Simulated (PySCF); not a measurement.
# C3H6S2: results and run times by method

C3H6S2 has 11 atoms, and is taken here as neutral and with spin multiplicity 1. A run at the ωB97X-D3(BJ)/ma-def2-TZVP level (223 basis functions) finished in 15 s in PySCF, on 1 thread of an Intel Xeon Platinum 8488C (Sapphire Rapids). Every run below took under a minute.

Neighbour distances: C–S 1.81 to 1.82 Å, C–C 1.52 Å, C–H 1.10 to 1.11 Å. Single points, run with PySCF 2.14.0 (with in-house routines). Settings: density fitting. Hardware for each run: 1 thread of an Intel Xeon Platinum 8488C (Sapphire Rapids).
- PBE (ma-def2-TZVP, 223 functions): 22 s; energy −913.83196 hartree, HOMO–LUMO gap 0.60 eV, dipole 3.40 D
- HF (6-311++G(2d,2p), 211 functions): 3.6 s; energy −912.12926 hartree, HOMO–LUMO gap 8.65 eV, dipole 3.47 D
- ωB97X-D3(BJ) (ma-def2-TZVP, 223 functions): 15 s; energy −914.40540 hartree, HOMO–LUMO gap 6.88 eV, dipole 3.38 D

At the same numerical settings on the same kind of machine, ωB97X-D3(BJ)/ma-def2-TZVP took about 0.69 times as long as PBE/ma-def2-TZVP. A ratio under one can come from fewer iterations or a quieter host.

Times are wall-clock times, each measured once on a host shared with other jobs, which makes it rough. The results hold for the settings shown, and need not be converged.
